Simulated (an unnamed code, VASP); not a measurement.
# What HSE06 cost for Sr8Zr8HO24

The system is a supercell of composition Sr8Zr8HO24. A run at the HSE06 level (41 atoms, 1×1×1 shifted k mesh) took 61 s in the unnamed code, on one NVIDIA H100 GPU and 2 threads of an AMD EPYC 7R13 (Zen 3).

Cell: 41 atoms, edges of 8.260 Å, angles of 90°, 13.75 Å³ per atom. Single points with forces, populations and analysis of states, run with the unnamed code. Settings: a 1×1×1 shifted k mesh; spin-polarised; symmetry off. Hardware for each run: one NVIDIA H100 GPU and 2 threads of an AMD EPYC 7R13 (Zen 3).
- r²SCAN (plane waves to 500 eV with PAW; also fields on a grid): 25 s; gap 2.02 eV, largest force 0.110 eV/Å, net moment 1.00 μB
- HSE06 (plane waves to 420 eV with PAW): 61 s; gap 2.87 eV, largest force 0.192 eV/Å, net moment 1.00 μB

No ratio is drawn from the two times, since the runs differ in settings.

The cell is the same as above. Single point with forces, stress, populations and fields on a grid, run with VASP 6.6.1. Settings: plane waves to 520 eV with PAW (H, O, Sr_sv, Zr_sv); a 1×1×1 shifted k mesh; spin-polarised; symmetry off. PBEsol result: gap 1.09 eV, pressure −3.3 GPa, largest force 0.041 eV/Å, net moment 1.00 μB.

The HSE06 run was launched with `dft run in.yaml --threads 2 --pin off --max-ram 30400MiB --runs-dir r --events-out ev --progress --plain --backend cuda --devices 0, --max-vram 18GiB`.

Times are wall-clock times, each measured once on a shared host, where other jobs can slow it. Other jobs may have used the GPU too. The unnamed code was a development build of December 2026, and later builds may differ in speed. With spin, its times can include a search for a lower state. Gaps lie between the cell's highest filled and lowest empty level on the k mesh. The 1×1×1 mesh is coarse, and a denser one would cost more. Results belong to these settings; their convergence is not shown here.
